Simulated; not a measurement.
MgSnSi2O6: results and run times by method

The system is a crystal of composition MgSnSi2O6. A run at the r²SCAN level (20 atoms, 3×3×4 k mesh) took 65 s, on 1 thread of an Arm Neoverse V2. Every run below took under five minutes.

Cell: 20 atoms, space group C2/c, edges of 7.302, 7.302 and 5.512 Å, angles of 104.5°, 104.5° and 84.6°, 13.77 Å³ per atom. Single points with forces, stress, populations and field gradients, computed with an electronic-structure code. Settings: a 3×3×4 k mesh; no spin polarisation. Each one ran with 1 thread of an Arm Neoverse V2.

Method  Basis        Gap (eV)  Pressure (GPa)  Largest force (eV/Å)  Wall time
PBE     PAW, 420 eV  3.24      0.1             0.087                 31 s
r²SCAN  PAW, 500 eV  3.54      −4.6            0.506                 65 s

No ratio is drawn from the two times, since the runs differ in settings.

The r²SCAN run was launched with:
    dft run input.yaml --threads 1 --pin off --max-ram 2560MiB --backend cpu --events-out ev --progress --plain --runs-dir out

Times are wall-clock times, each measured once on a shared host, where other jobs can slow it. The program was a development build of December 2026, and later builds may differ in speed. Gaps are read on the k mesh, which can miss the band edges. Results belong to these settings; their convergence is not shown here.
